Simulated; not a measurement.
# WN2H4S2 at 5 levels of theory: results, times and hardware

WN2H4S2 has 9 atoms, and is taken here as neutral and with spin multiplicity 3, which need not be its ground state. A run at the CCSD(T)/def2-SVP level (116 basis functions) needed 91 s, on 2 threads of an Arm Neoverse V2.

Neighbour distances: W–S 2.16 Å, W–N 1.95 Å, N–H 1.02 Å. Single points, run with an electronic-structure code. Settings: def2-TZVP (200 functions); unrestricted; no search from other starts; core potential. Each one ran with 4 threads of an Arm Neoverse V2.
- PBE-D4 (started from an earlier run): 9.5 s; energy −975.14696 hartree
- r²SCAN-D4 (started from an earlier run): 39 s; energy −975.48664 hartree
- PBE0-D4: 16 s; energy −975.14359 hartree

No ratio to PBE-D4 is drawn for r²SCAN-D4 or PBE0-D4, because of different settings or a start from an earlier run.

Another geometry was used too. Neighbour distances: W–S 2.22 Å, W–N 1.93 Å, N–H 1.02 Å. Single points, computed with an electronic-structure code. Settings: unrestricted; core potential. Hardware for each run: 2 threads of an Arm Neoverse V2.
- MP2 (def2-TZVPP, 258 functions; 12 frozen orbitals): 24 s; energy −974.07342 hartree, correlation energy −1.22008 hartree
- CCSD(T) (def2-SVP, 116 functions; 12 frozen orbitals): 91 s; energy −973.39536 hartree, correlation energy −0.98032 hartree

No cost ratio is given, since the runs differ in settings. ⟨S²⟩ of the unrestricted determinant reaches 2.23, against 2.00 for a pure spin state.

The CCSD(T)/def2-SVP run was launched with `dft run input.yaml --threads 2 --pin off --max-ram 5220MiB --events-out events.jsonl --progress --plain --runs-dir runs`.

Each time is the wall time of a single run on a shared host, where other jobs can slow it. The times of the program are those of a development build of December 2026. Unless noted, its times include a search for a lower state from other starts. Results belong to these settings; their convergence is not shown here.
